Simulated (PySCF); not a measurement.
# C2H6F2Ge2O: results and run times by method

C2H6F2Ge2O (SMILES [F][GeH2][C](F)=C[O][GeH3]) has 13 atoms, and is taken here as neutral and with spin multiplicity 1. A TDDFT calculation at the B3LYP/def2-SVPD level (233 basis functions) needed 56 s in PySCF, on 1 thread of an Arm Neoverse V2.

Neighbour distances include: Ge–F 1.74 Å, Ge–O 1.80 Å, Ge–C 1.94 Å, C–F 1.39 Å. TDDFT calculation with polarisability, run with PySCF 2.14.0 (with in-house routines). Settings: def2-SVPD (233 functions); density fitting. B3LYP (8 singlets and 3 triplets) took 56 s on 1 thread of an Arm Neoverse V2. Result: lowest singlet excitation 4.80 eV, HOMO–LUMO gap 5.85 eV.

The geometry is the same as above. NMR calculation with field gradients, run with PySCF 2.14.0 (with in-house routines). Settings: pcSseg-1 (197 functions); density fitting. PBE0 took 37 s on 1 thread of an Arm Neoverse V2. Result: mean C shielding 36.5 ppm, mean H shielding 26.07 ppm, HOMO–LUMO gap 6.45 eV.

Each time is the wall time of a single run on a shared host, where other jobs can slow it. The results hold for the settings shown, and need not be converged.
